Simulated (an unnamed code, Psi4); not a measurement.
The cost of calculations on SnH2Br2

SnH2Br2 (SMILES [Br][SnH2][Br]) has 5 atoms, and is taken here as neutral and with spin multiplicity 1. A run at the CCSD(T)/def2-TZVPP level (174 basis functions) took 15 s in the unnamed code, on 4 threads of an Arm Neoverse V1.

Neighbour distances: Sn–Br 2.47 Å, Sn–H 1.70 Å. Single points, run with the unnamed code. Settings: core potential. Each run used 4 threads of an Arm Neoverse V1.

Method      Basis                       Energy (hartree)  Correlation energy (hartree)  HOMO–LUMO gap (eV)  Dipole (D)  Wall time  Notes
LDA         def2-TZVPP (174 functions)  −5356.42347       –                             4.45                –           1.1 s
revPBE-D4   def2-TZVPP (174 functions)  −5363.50782       –                             4.63                –           1.9 s
B97M-V      def2-TZVPP (174 functions)  −5362.97689       –                             5.31                –           8.0 s
r²SCAN-D4   def2-TZVPP (174 functions)  −5363.94974       –                             5.14                2.25        4.6 s      also forces
HSE06-D4    def2-TZVPP (174 functions)  −5363.31831       –                             5.96                –           3.2 s
PBE0-D4     def2-TZVPP (174 functions)  −5363.31133       –                             6.73                –           2.9 s
r²SCANh-D4  def2-TZVPP (174 functions)  −5363.93769       –                             5.91                –           5.5 s
B2PLYP      def2-TZVPP (174 functions)  −5362.91822       –                             –                   –           4.8 s      22 frozen orbitals
MP2         def2-TZVP (158 functions)   −5360.30342       −0.86198                      –                   –           6.5 s      22 frozen orbitals; also forces
RPA@PBE     def2-TZVPP (174 functions)  −5360.66990       −1.28172                      –                   –           5.5 s      22 frozen orbitals
CCSD(T)     def2-TZVPP (174 functions)  −5360.35149       −0.90961                      –                   –           15 s       22 frozen orbitals

With matching settings and hardware, B2PLYP/def2-TZVPP took about 4.4 times as long as LDA/def2-TZVPP, RPA@PBE/def2-TZVPP about 5.0 times and CCSD(T)/def2-TZVPP about 13 times. No ratio to LDA/def2-TZVPP is drawn for r²SCAN-D4/def2-TZVPP or MP2/def2-TZVP, since the runs differ in settings.

Neighbour distances: Sn–Br 2.47 Å, Sn–H 1.70 Å. Single points, run with Psi4 1.11. Settings: density fitting; core potential. Each run used 2 threads of an Intel Xeon Platinum 8259CL (Cascade Lake).

Method     Basis                       Energy (hartree)  Correlation energy (hartree)  HOMO–LUMO gap (eV)  Dipole (D)  Notes
PBE-D4     def2-TZVPP (174 functions)  −5363.11936       –                             4.59                2.10
r²SCAN-D4  def2-TZVPP (174 functions)  −5363.95015       –                             5.15                2.23
ωB97M-V    def2-TZVPP (174 functions)  −5363.55590       –                             10.81               2.30
MP2        def2-QZVPP (320 functions)  −5361.26286       −1.71990                      –                   –           22 frozen orbitals; density fitting for correlation
CCSD(T)    def2-TZVPP (174 functions)  −5360.35209       −0.91038                      –                   –           22 frozen orbitals; density fitting for correlation

No ratio to PBE-D4/def2-TZVPP is drawn for the higher levels, since the runs differ in settings.

The CCSD(T)/def2-TZVPP (unnamed code) run was launched with:
    dft run in.yaml --threads 4 --pin off --events-out ev --progress --plain --max-ram 10444MiB

Times are wall-clock times, each measured once on a host shared with other jobs, which makes it rough. The times of the unnamed code are those of a development build of December 2026. Unless noted, its times include a search for a lower state from other starts. The results hold for the settings shown, and need not be converged.
